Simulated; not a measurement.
Ga3AlBi4 at 3 levels of theory: results, times and hardware

The system is a crystal of composition Ga3AlBi4. A run at the HSE06 level (8 atoms, 4×4×4 k mesh) needed 1.9 min, on one NVIDIA H100 GPU and 2 threads of an AMD EPYC 7R13 (Zen 3). Every run below took under five minutes.

Cell: 8 atoms, space group I-42m, edges of 7.789 Å, angles of 131.8°, 131.8° and 70.5°, 32.14 Å³ per atom. Single points with forces, stress and bands on a path, run with an electronic-structure code. Settings: no spin polarisation.

Method  Basis        k mesh  Gap (eV)  Pressure (GPa)  Largest force (eV/Å)  Wall time  Hardware                                            Notes
PBE     PAW, 420 eV  6×6×6   none      1.7             0.048                 41 s       2 threads, AMD EPYC 7R13 (Zen 3)                    also fields on a grid
r²SCAN  PAW, 500 eV  6×6×6   none      0.0             0.000                 35 s       2 threads, AMD EPYC 7R13 (Zen 3)
HSE06   PAW, 420 eV  4×4×4   none      −0.1            0.027                 1.9 min    1 × NVIDIA H100 + 2 threads, AMD EPYC 7R13 (Zen 3)

No ratio to PBE is drawn for r²SCAN or HSE06, since the runs differ in hardware or settings.

Starting cell: 8 atoms, space group I-42m, edges of 7.899 Å, angles of 131.9°, 131.9° and 70.5°, 33.50 Å³ per atom. Relaxation of cell and atoms, run with an electronic-structure code. Settings: plane waves to 500 eV with PAW; a 6×6×6 k mesh; no spin polarisation. r²SCAN took 2.5 min on 2 threads of an AMD EPYC 7R13 (Zen 3). Result: relaxed volume 32.14 Å³/atom, no gap.

The r²SCAN (relaxation) run was launched with:
    dft run input.yaml --threads 2 --pin off --max-ram 20275MiB --backend cpu --events-out ev --progress --plain --runs-dir out

Each time is the wall time of a single run on a host shared with other jobs, which makes it rough. Other jobs may have used the GPU too. The times of the program are those of a development build of December 2026. Results belong to these settings; their convergence is not shown here.
